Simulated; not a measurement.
# What PBE and HSE06 cost for Zr31SiO64

The system is a supercell of composition Zr31SiO64. A run at the HSE06 level (96 atoms, 1×1×1 k mesh) finished in 2.8 min, on 8 threads of an AMD EPYC 7R43 (Zen 3), building on an earlier run. Every run below took under five minutes.

Cell: 96 atoms, edges of 10.379, 10.483 and 10.758 Å, angles of 90°, 99.7° and 90°, 12.02 Å³ per atom. Single points with forces, run with an electronic-structure code. Settings: a 1×1×1 k mesh; no spin polarisation. Hardware for each run: 8 threads of an AMD EPYC 7R43 (Zen 3).
- PBE (plane waves to 420 eV with PAW (an earlier set); started from an earlier run): 8.1 s; gap 3.68 eV, largest force 0.036 eV/Å
- r²SCAN (plane waves to 500 eV with PAW (an earlier set)): 20 s; gap 4.15 eV, largest force 0.280 eV/Å
- HSE06 (plane waves to 420 eV with PAW (an earlier set); started from an earlier run; also populations and analysis of states): 2.8 min; gap 5.23 eV, largest force 0.270 eV/Å

No ratio to PBE is drawn for r²SCAN or HSE06, since the runs differ in settings. From PBE to HSE06 the gap goes from 3.68 to 5.23 eV.

The HSE06 run was launched with `dft run input.yaml --threads 8 --pin off --max-ram 19783MiB --backend cpu --events-out ev --progress --plain --runs-dir out`.

Times are wall-clock times, each measured once on a shared host, where other jobs can slow it. The times of the program are those of a development build of December 2026. Gaps lie between the cell's highest filled and lowest empty level on the k mesh. The results hold for the settings shown, and need not be converged.
